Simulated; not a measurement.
# Ga2PH at 12 levels of theory: results, times and hardware

Ga2PH has 4 atoms, and is taken here as neutral and with spin multiplicity 1. A run at the CCSDT(Q)/cc-pVDZ level (77 basis functions) needed 19 s, on 1 thread of an Intel Xeon 6975P-C (Granite Rapids). Every run below took under five minutes.

Neighbour distances: Ga–Ga 2.73 Å, Ga–P 2.33 Å, P–H 1.43 Å. Single points, run with an electronic-structure code. Each run used 1 thread of an Intel Xeon 6975P-C (Granite Rapids).

| Method | Basis | Energy (hartree) | Correlation energy (hartree) | Wall time | Notes |
| --- | --- | --- | --- | --- | --- |
| PBE | cc-pVDZ (77 functions) | −4190.85031 | – | 15 s | unrestricted |
| r²SCAN | cc-pVDZ (77 functions) | −4191.52747 | – | 37 s | unrestricted |
| HF | cc-pVDZ (77 functions) | −4187.73204 | – | 12 s | unrestricted |
| B3LYP | cc-pVDZ (77 functions) | −4191.70507 | – | 5.5 s | unrestricted |
| PBE0 | cc-pVDZ (77 functions) | −4190.95000 | – | 7.5 s | unrestricted |
| ωB97M-V | cc-pVDZ (77 functions) | −4191.35706 | – | 21 s | unrestricted |
| B2PLYP | cc-pVDZ (77 functions) | −4190.61660 | – | 11 s | 33 frozen orbitals; unrestricted |
| MP2 | 6-31G (73 functions) | −4187.20838 | −0.11499 | 16 s | 33 frozen orbitals; unrestricted; density fitting |
| RPA@PBE | cc-pVDZ (77 functions) | −4188.08895 | −0.40864 | 28 s | 33 frozen orbitals; unrestricted |
| MRCISD+Q(8,8) | cc-pVDZ (77 functions) | −4187.99639 | – | 45 s | frozen core |
| CCSD(T) | cc-pVDZ (77 functions) | −4187.99573 | −0.26369 | 69 s | 33 frozen orbitals; unrestricted |
| CCSDT(Q) | cc-pVDZ (77 functions) | −4187.99925 | −0.27151 | 19 s | 33 frozen orbitals |

At the same numerical settings on the same kind of machine, CCSDT(Q)/cc-pVDZ took about 0.42 times as long as MRCISD+Q(8,8)/cc-pVDZ. A ratio under one can come from fewer iterations or a quieter host. No ratio to MRCISD+Q(8,8)/cc-pVDZ is drawn for CCSD(T)/cc-pVDZ, since the runs differ in settings. ⟨S²⟩ of the unrestricted determinant reaches 0.57, against 0.00 for a pure spin state. The T1 diagnostic reaches 0.085, so coupled cluster is less dependable here than usual.

The CCSDT(Q)/cc-pVDZ run was launched with `dft run in.yaml --threads 1 --pin off --events-out ev --progress --plain --max-ram 2393MiB`.

Each time is the wall time of a single run on a host shared with other jobs, which makes it rough. The program was a development build of December 2026, and later builds may differ in speed. Unless noted, its times include a search for a lower state from other starts. Results belong to these settings; their convergence is not shown here.
